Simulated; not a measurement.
# The cost of calculations on C6H4S4

C6H4S4 (SMILES C1=CSC(=C2SC=CS2)S1) has 14 atoms, and is taken here as neutral and with spin multiplicity 3, which need not be its ground state. A run at the PBE0-D4/def2-TZVP level (358 basis functions) took 39 s, on 4 threads of an Arm Neoverse V2. Every run below took under a minute.

Neighbour distances: C–S 1.74 to 1.77 Å, C–C 1.34 to 1.35 Å, C–H 1.09 Å. Single points, run with an electronic-structure code. Settings: def2-TZVP (358 functions); unrestricted; no search from other starts. Hardware for each run: 4 threads of an Arm Neoverse V2.
- PBE-D4 (started from an earlier run): 12 s; energy −1822.89789 hartree
- PBE0-D4: 39 s; energy −1823.01096 hartree

No ratio is drawn from the two times, since the runs differ in settings.

The PBE0-D4 run was launched with `dft run in.yaml --threads 4 --pin off --events-out ev --progress --plain --max-ram 8704MiB`.

Each time is the wall time of a single run on a host shared with other jobs, which makes it rough. The program was a development build of December 2026, and later builds may differ in speed. The results hold for the settings shown, and need not be converged.
